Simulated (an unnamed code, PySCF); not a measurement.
# C5H5NO at 4 levels of theory: results, times and hardware

C5H5NO (SMILES O=Cc1cc[nH]c1) has 12 atoms, and is taken here as neutral and with spin multiplicity 1. A run at the CCSD(T)/def2-SVP level (123 basis functions) finished in 45 s in the unnamed code, on 2 threads of an Intel Xeon at 2.5 GHz (Skylake/Cascade Lake).

Neighbour distances include: C–O 1.21 Å, C–N 1.35 to 1.38 Å, C–C 1.37 to 1.46 Å, N–H 1.01 Å. Single points, computed with the unnamed code. Each one ran with 2 threads of an Intel Xeon at 2.5 GHz (Skylake/Cascade Lake).
- MP2 (def2-TZVPP, 287 functions; 7 frozen orbitals): 28 s; energy −322.88576 hartree, correlation energy −1.21794 hartree
- CCSD(T) (def2-SVP, 123 functions; 7 frozen orbitals): 45 s; energy −322.37116 hartree, correlation energy −1.06752 hartree

No cost ratio is given, since the runs differ in settings.

Another geometry was used too. Neighbour distances include: C–O 1.21 Å, C–N 1.35 to 1.37 Å, C–C 1.36 to 1.45 Å, N–H 1.01 Å. NMR calculation, run with PySCF 2.14.0 (with in-house routines). Settings: pcSseg-1 (144 functions); density fitting; continuum solvent, methanol; PBE0. Result: mean C shielding 48.3 ppm, mean H shielding 23.46 ppm, HOMO–LUMO gap 5.59 eV.

Neighbour distances include: C–O 1.21 Å, C–N 1.35 to 1.37 Å, C–C 1.36 to 1.45 Å, N–H 1.01 Å. Single point, run with the unnamed code. Settings: def2-SVP (123 functions); no search from other starts. r²SCAN-D4 took 4.2 s on 2 threads of an Intel Xeon at 2.5 GHz (Skylake/Cascade Lake). Result: energy −323.08468 hartree, HOMO–LUMO gap 3.98 eV.

The CCSD(T)/def2-SVP run was launched with `dft run input.yaml --threads 2 --pin off --max-ram 5220MiB --events-out events.jsonl --progress --plain --runs-dir runs`.

Each time is the wall time of a single run on a shared host, where other jobs can slow it. The times of the unnamed code are those of a development build of December 2026. Unless noted, its times include a search for a lower state from other starts. The results hold for the settings shown, and need not be converged.
